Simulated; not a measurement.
What PBE and CCSD(T) cost for InN2H9

InN2H9 has 12 atoms, and is taken here as neutral and with spin multiplicity 1. A run at the CCSD(T)/def2-TZVP level (166 basis functions) took 41 s, on 4 threads of an Arm Neoverse V1, building on an earlier run.

Neighbour distances: In–N 2.54 to 2.55 Å, In–H 1.75 Å, N–H 1.02 Å. Single points, run with an electronic-structure code. Settings: no search from other starts. Each run used 4 threads of an Arm Neoverse V1.

Method     Basis                      Energy (hartree)  Correlation energy (hartree)  HOMO–LUMO gap (eV)  Wall time  Notes
LDA        def2-TZVP (166 functions)  −303.78845        –                             4.81                0.80 s     core potential; started from an earlier run
PBE-D4     def2-TZVP (166 functions)  −304.94551        –                             4.85                1.3 s      core potential; started from an earlier run
r²SCAN-D4  def2-TZVP (166 functions)  −305.09758        –                             5.82                3.0 s      core potential; started from an earlier run; also forces
HF         STO-3G (46 functions)      −5795.56567       –                             18.49               0.25 s
HSE06-D4   def2-TZVP (166 functions)  −304.95096        –                             6.00                1.9 s      core potential; started from an earlier run
PBE0-D4    def2-TZVP (166 functions)  −304.95998        –                             6.75                1.6 s      core potential; started from an earlier run
ωB97M-V    def2-TZVP (166 functions)  −304.96800        –                             10.13               6.0 s      core potential; started from an earlier run
PBE-QIDH   def2-TZVP (166 functions)  −304.72962        –                             –                   2.8 s      6 frozen orbitals; core potential; started from an earlier run
RPA@PBE    def2-TZVP (166 functions)  −304.54962        −1.20937                      –                   3.3 s      6 frozen orbitals; core potential; started from an earlier run
CCSD(T)    def2-TZVP (166 functions)  −304.20299        −0.81817                      –                   41 s       6 frozen orbitals; core potential; started from an earlier run

No ratio to PBE-D4/def2-TZVP is drawn for the higher levels, because of different settings or a start from an earlier run.

The CCSD(T)/def2-TZVP run was launched with:
    dft run in.yaml --threads 4 --pin off --events-out ev --progress --plain --max-ram 3916MiB

Times are wall-clock times, each measured once on a host shared with other jobs, which makes it rough. The program was a development build of December 2026, and later builds may differ in speed. Results belong to these settings; their convergence is not shown here.
